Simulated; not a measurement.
# C7H14: results and run times by method

C7H14 (SMILES C=C(C)CC(C)C) has 21 atoms, and is taken here as neutral and with spin multiplicity 3, which need not be its ground state. A run at the PBE0-DH/def2-SVP level (168 basis functions) took 93 s, on 2 threads of an AMD EPYC 7R13 (Zen 3).

Neighbour distances: C–C 1.33 to 1.54 Å, C–H 1.08 to 1.10 Å. Single point with forces, run with an electronic-structure code. Settings: def2-TZVP (301 functions); unrestricted. B3LYP-D4 took 13 s on 4 threads of an Arm Neoverse V2. Result: energy −275.13984 hartree, dipole 0.46 D.

Another geometry was used too. Neighbour distances: C–C 1.40 to 1.61 Å, C–H 1.14 to 1.15 Å. The geometry need not be a minimum. Single point with forces, computed with an electronic-structure code. Settings: def2-SVP (168 functions); unrestricted. PBE0-DH (7 frozen orbitals) took 93 s on 2 threads of an AMD EPYC 7R13 (Zen 3). Result: energy −274.44167 hartree.

The PBE0-DH/def2-SVP run was launched with `dft run in.yaml --threads 2 --pin off --events-out ev --progress --plain --max-ram 32768MiB --backend cpu`.

Each time is the wall time of a single run on a shared host, where other jobs can slow it. The program was a development build of December 2026, and later builds may differ in speed. Unless noted, its times include a search for a lower state from other starts. The results hold for the settings shown, and need not be converged.
